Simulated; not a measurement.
The cost of calculations on MgHf7O16

The system is a supercell of composition MgHf7O16. A run at the HSE06 level (24 atoms, 1×1×1 shifted k mesh) finished in 22 s, on one NVIDIA H100 GPU and 2 threads of an AMD EPYC 7R13 (Zen 3), building on an earlier run. Every run below took under a minute.

Cell: 24 atoms, edges of 7.192, 7.352 and 7.330 Å, angles of 58.7°, 60.8° and 60.5°, 11.41 Å³ per atom. Single points with forces, computed with an electronic-structure code. Settings: a 1×1×1 shifted k mesh; no spin polarisation. Hardware for each run: one NVIDIA H100 GPU and 2 threads of an AMD EPYC 7R13 (Zen 3).

Method  Basis                         Gap (eV)  Largest force (eV/Å)  Wall time  Notes
PBE     PAW (an earlier set), 550 eV  0.08      0.011                 5.5 s
r²SCAN  PAW (an earlier set), 500 eV  0.09      0.154                 5.9 s
HSE06   PAW (an earlier set), 420 eV  0.69      0.366                 22 s       started from an earlier run; also populations and analysis of states

No ratio to PBE is drawn for r²SCAN or HSE06, since the runs differ in settings. At one k point in this cell, the results of HSE06 may be off.

Times are wall-clock times, each measured once on a host shared with other jobs, which makes it rough. Other jobs may have used the GPU too. The times of the program are those of a development build of December 2026. Gaps lie between the cell's highest filled and lowest empty level on the k mesh. The 1×1×1 mesh is coarse, and a denser one would cost more. Results belong to these settings; their convergence is not shown here.
